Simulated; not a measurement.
# Na2Au: results and run times by method

The system is a crystal of composition Na2Au. A run at the HSE06 level (6 atoms, 6×6×6 k mesh) needed 89 s, on 4 threads of an Arm Neoverse V2. Every run below took under five minutes.

Cell: 6 atoms, space group I4/mcm, edges of 5.959 Å, angles of 102.9°, 102.9° and 123.7°, 25.87 Å³ per atom. Single points with forces, stress, populations and fields on a grid, computed with an electronic-structure code. Settings: a 6×6×6 k mesh; no spin polarisation. Hardware for each run: 4 threads of an Arm Neoverse V2.
- PBE (plane waves to 420 eV with PAW; also bands on a path, DOS and Bader charges): 30 s; no gap, pressure 0.0 GPa, largest force 0.000 eV/Å
- r²SCAN (plane waves to 500 eV with PAW): 8.9 s; no gap, pressure −1.0 GPa, largest force 0.052 eV/Å
- HSE06 (plane waves to 420 eV with PAW): 89 s; no gap, pressure −0.3 GPa, largest force 0.015 eV/Å

No ratio to PBE is drawn for r²SCAN or HSE06, since the runs differ in settings.

Starting cell: 6 atoms, space group I4/mcm, edges of 5.936 Å, angles of 103.3°, 103.3° and 122.6°, 25.77 Å³ per atom. Relaxations of cell and atoms, computed with an electronic-structure code. Settings: an 8×8×8 k mesh; no spin polarisation. Each run used 2 threads of an AMD EPYC (Zen 3).
- PBE-D3(BJ) (plane waves to 420 eV with PAW): 94 s; relaxed volume 23.89 Å³/atom, no gap
- r²SCAN (plane waves to 500 eV with PAW; also fields on a grid): 3.4 min; relaxed volume 24.89 Å³/atom, no gap

No ratio is drawn from the two times, since the runs differ in settings.

The HSE06 run was launched with `dft run input.yaml --threads 4 --pin off --max-ram 7168MiB --backend cpu --events-out ev --progress --plain --runs-dir out`.

Each time is the wall time of a single run on a host shared with other jobs, which makes it rough. The program was a development build of December 2026, and later builds may differ in speed. Results belong to these settings; their convergence is not shown here.
